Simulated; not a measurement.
# Timings for CH4BGaO: LDA, CCSD(T) and more

CH4BGaO (SMILES [GaH2][CH]1BO1) has 8 atoms, and is taken here as neutral and with spin multiplicity 1. A run at the CCSD(T)/def2-TZVPP level (197 basis functions) finished in 57 s, on 2 threads of an Intel Xeon Platinum 8488C (Sapphire Rapids). Every run below took under a minute.

Neighbour distances include: Ga–C 1.95 Å, C–O 1.54 Å, B–O 1.32 Å, B–C 1.52 Å. Single points, run with an electronic-structure code. Each run used 2 threads of an Intel Xeon Platinum 8488C (Sapphire Rapids).

| Method | Basis | Energy (hartree) | Correlation energy (hartree) | HOMO–LUMO gap (eV) | Dipole (D) | Wall time | Notes |
| --- | --- | --- | --- | --- | --- | --- | --- |
| LDA | def2-TZVPP (197 functions) | −2061.22705 | – | 3.91 | – | 1.8 s |  |
| BLYP-D4 | def2-TZVPP (197 functions) | −2065.49429 | – | 3.94 | – | 1.9 s |  |
| B97M-V | def2-TZVPP (197 functions) | −2065.07958 | – | 4.40 | – | 6.0 s |  |
| r²SCAN-D4 | def2-TZVPP (197 functions) | −2065.36670 | – | 4.52 | 1.18 | 3.3 s | also forces |
| CAM-B3LYP-D4 | def2-TZVPP (197 functions) | −2065.51327 | – | 8.34 | – | 3.6 s |  |
| HSE06-D4 | def2-TZVPP (197 functions) | −2065.02974 | – | 5.31 | – | 3.6 s |  |
| PBE0-D4 | def2-TZVPP (197 functions) | −2065.03823 | – | 6.08 | – | 2.7 s |  |
| PBE-QIDH | def2-TZVPP (197 functions) | −2064.67347 | – | – | – | 4.3 s | 12 frozen orbitals |
| MP2 | def2-QZVPP (380 functions) | −2064.06025 | −1.00883 | – | – | 18 s | 12 frozen orbitals |
| RPA@PBE | def2-TZVPP (197 functions) | −2064.10695 | −1.16591 | – | – | 4.1 s | 12 frozen orbitals |
| CCSD(T) | def2-TZVPP (197 functions) | −2063.77999 | −0.77572 | – | – | 57 s | 12 frozen orbitals |

At the same numerical settings on the same kind of machine, PBE-QIDH/def2-TZVPP took about 2.4 times as long as LDA/def2-TZVPP, RPA@PBE/def2-TZVPP about 2.3 times and CCSD(T)/def2-TZVPP about 33 times. No ratio to LDA/def2-TZVPP is drawn for r²SCAN-D4/def2-TZVPP or MP2/def2-QZVPP, since the runs differ in settings.

The CCSD(T)/def2-TZVPP run was launched with `dft run in.yaml --threads 2 --pin off --events-out ev --progress --plain --max-ram 4352MiB`.

Each time is the wall time of a single run on a host shared with other jobs, which makes it rough. The program was a development build of December 2026, and later builds may differ in speed. Unless noted, its times include a search for a lower state from other starts. Results belong to these settings; their convergence is not shown here.
